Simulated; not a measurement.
# What r²SCAN and CCSD(T) cost for C5H8OSi

C5H8OSi (SMILES C#CC(C=O)[SiH2]C) has 15 atoms, and is taken here as neutral and with spin multiplicity 1. A run at the CCSD(T)/def2-SVP level (142 basis functions) finished in 84 s, on 2 threads of an Intel Xeon at 2.5 GHz (Skylake/Cascade Lake).

Neighbour distances include: Si–C 1.88 to 1.95 Å, C–O 1.22 Å, C–C 1.22 to 1.52 Å, Si–H 1.50 Å. Single points, run with an electronic-structure code. Each run used 2 threads of an Intel Xeon at 2.5 GHz (Skylake/Cascade Lake).
- MP2 (def2-TZVPP, 340 functions; 11 frozen orbitals): 46 s; energy −558.99851 hartree, correlation energy −1.15935 hartree
- CCSD(T) (def2-SVP, 142 functions; 11 frozen orbitals): 84 s; energy −558.47234 hartree, correlation energy −1.04218 hartree

No ratio is drawn from the two times, since the runs differ in settings.

Another geometry was used too. Neighbour distances include: Si–C 1.90 to 1.95 Å, C–O 1.20 Å, C–C 1.20 to 1.48 Å, Si–H 1.46 to 1.47 Å. Single point, computed with an electronic-structure code. Settings: def2-SVP (142 functions); no search from other starts. r²SCAN-D4 took 12 s on 2 threads of an Intel Xeon at 2.5 GHz (Skylake/Cascade Lake). Result: energy −559.50923 hartree, HOMO–LUMO gap 4.41 eV.

The CCSD(T)/def2-SVP run was launched with `dft run input.yaml --threads 2 --pin off --max-ram 5220MiB --events-out events.jsonl --progress --plain --runs-dir runs`.

Each time is the wall time of a single run on a host shared with other jobs, which makes it rough. The program was a development build of December 2026, and later builds may differ in speed. Unless noted, its times include a search for a lower state from other starts. The results hold for the settings shown, and need not be converged.
